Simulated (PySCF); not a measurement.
# How long does PBE0 take for C5H7Cl3Si?

C5H7Cl3Si (SMILES ClC(Cl)(Cl)C1C=CC[SiH2]1) has 16 atoms, and is taken here as neutral and with spin multiplicity 1. An NMR calculation at the PBE0/pcSseg-1 level (216 basis functions) finished in 42 s in PySCF, on 1 thread of an Arm Neoverse V1.

Neighbour distances include: C–Cl 1.78 to 1.79 Å, Si–C 1.90 to 1.93 Å, C–C 1.34 to 1.52 Å, Si–H 1.49 Å. NMR calculations, run with PySCF 2.14.0 (with in-house routines). Settings: pcSseg-1 (216 functions); density fitting. Each one ran with 1 thread of an Arm Neoverse V1.
- PBE0 (continuum solvent, chloroform; also field gradients): 42 s; mean C shielding 86.1 ppm, mean H shielding 27.12 ppm, HOMO–LUMO gap 6.63 eV
- ωB97X-D: 52 s; mean C shielding 87.5 ppm, mean H shielding 27.41 ppm, HOMO–LUMO gap 10.41 eV

No cost ratio is given, since the runs differ in settings.

Times are wall-clock times, each measured once on a host shared with other jobs, which makes it rough. The results hold for the settings shown, and need not be converged.
